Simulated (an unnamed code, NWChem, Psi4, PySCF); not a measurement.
What PBE and CCSD(T) cost for MgF2

MgF2 has 3 atoms, and is taken here with a charge of +1 and with spin multiplicity 2. A run at the CCSD(T)/cc-pVTZ level (94 basis functions) took 55 s in the unnamed code, on 1 thread of an Arm Neoverse V1.

Neighbour distances: Mg–F 1.75 Å. Single points, computed with the unnamed code. Settings: unrestricted.

Method    Basis                   Energy (hartree)  Correlation energy (hartree)  Wall time  Hardware                         Notes
PBE       cc-pVTZ (94 functions)  −399.21615        –                             65 s       1 thread, Arm Neoverse V1
SVWN5     cc-pVTZ (94 functions)  −397.31044        –                             27 s       1 thread, Arm Neoverse V1
r²SCAN    STO-3G (19 functions)   −394.10467        –                             73 s       1 thread, AMD EPYC 7R43 (Zen 3)
HF        cc-pVTZ (94 functions)  −398.26171        –                             12 s       1 thread, Arm Neoverse V1
B3LYP     cc-pVTZ (94 functions)  −399.53181        –                             56 s       1 thread, Arm Neoverse V1
PBE0      cc-pVTZ (94 functions)  −399.21034        –                             52 s       1 thread, Arm Neoverse V1
r²SCAN0   cc-pVTZ (94 functions)  −399.36434        –                             2.0 min    1 thread, Arm Neoverse V1
B2PLYP    cc-pVTZ (94 functions)  −399.29146        –                             69 s       1 thread, Arm Neoverse V1        3 frozen orbitals
MP2       cc-pVTZ (94 functions)  −398.76126        −0.49955                      16 s       1 thread, Arm Neoverse V1        3 frozen orbitals
RPA@PBE   cc-pVTZ (94 functions)  −399.10439        −0.93280                      76 s       1 thread, Arm Neoverse V1        3 frozen orbitals
CCSD(T)   cc-pVTZ (94 functions)  −398.78333        −0.52162                      55 s       1 thread, Arm Neoverse V1        3 frozen orbitals
CCSDT     STO-3G (19 functions)   −393.11075        −0.07400                      6.0 s      1 thread, AMD EPYC 7R43 (Zen 3)  3 frozen orbitals
CCSDT(Q)  STO-3G (19 functions)   −393.11980        −0.08306                      12 s       1 thread, AMD EPYC 7R43 (Zen 3)  3 frozen orbitals
full CI   STO-3G (19 functions)   −393.11247        –                             1.7 min    1 thread, AMD EPYC 7R43 (Zen 3)  3 frozen orbitals

No ratio to PBE/cc-pVTZ is drawn for the higher levels, because of different hardware or settings or searches for a lower state. MP2/cc-pVTZ gives 96 % of the correlation energy of CCSD(T)/cc-pVTZ. The T1 diagnostic reaches 0.097, so coupled cluster is less dependable here than usual.

The geometry is the same as above. Single points, run with Psi4 1.11. Settings: cc-pVTZ (94 functions); unrestricted.

Method      Energy (hartree)  Correlation energy (hartree)  Hardware                                             Notes
revPBE      −399.41839        –                             1 thread, Intel Xeon 6975P-C (Granite Rapids)
HF          −398.21101        –                             1 thread, Intel Xeon Platinum 8259CL (Cascade Lake)  also forces
ωB97M-V     −399.43153        –                             1 thread, Intel Xeon 6975P-C (Granite Rapids)
DSD-PBEP86  −398.98445        –                             1 thread, AMD EPYC 9B45 (Zen 5)                      3 frozen orbitals; density fitting for correlation
MP2         −398.75796        −0.54695                      1 thread, Intel Xeon Platinum 8259CL (Cascade Lake)  3 frozen orbitals
MP3         −398.75208        −0.54107                      1 thread, AMD EPYC 9B45 (Zen 5)                      3 frozen orbitals
CCSD        −398.76416        −0.55316                      1 thread, AMD EPYC 9B45 (Zen 5)                      3 frozen orbitals

MP2 gives 99 % of the correlation energy of CCSD.

The geometry is the same as above. Single points, computed with PySCF 2.14.0. Settings: cc-pVTZ (94 functions); unrestricted.

Method   Energy (hartree)  Correlation energy (hartree)  Hardware                   Notes
BLYP     −399.53054        –                             1 thread, Arm Neoverse V2
PBE0     −399.21047        –                             1 thread, Arm Neoverse V2
B2PLYP   −399.29158        –                             1 thread, Arm Neoverse V1  3 frozen orbitals
CCSD(T)  −398.78271        −0.57158                      1 thread, Arm Neoverse V2  3 frozen orbitals

The geometry is the same as above. Single points, run with NWChem 7.3.0. Settings: cc-pVTZ (94 functions); unrestricted.

Method  Energy (hartree)  Correlation energy (hartree)  Hardware                                               Notes
PBE     −399.21615        –                             1 thread, Intel Xeon Platinum 8488C (Sapphire Rapids)
HF      −398.26171        –                             1 thread, AMD EPYC 9R45 (Zen 5)
B3LYP   −399.53181        –                             1 thread, AMD EPYC 9R14 (Zen 4)
B2PLYP  −399.29146        –                             1 thread, AMD EPYC 9R14 (Zen 4)                        3 frozen orbitals
MP2     −398.76126        −0.49955                      1 thread, Intel Xeon Platinum 8488C (Sapphire Rapids)  3 frozen orbitals

The CCSD(T)/cc-pVTZ (unnamed code) run was launched with:
    dft run run.yaml --threads 1 --pin off --max-ram 3480MiB --events-out events.jsonl --progress --plain --runs-dir runs

Times are wall-clock times, each measured once on a shared host, where other jobs can slow it. The unnamed code was a development build of December 2026, and later builds may differ in speed. Unless noted, its times include a search for a lower state from other starts. The results hold for the settings shown, and need not be converged.
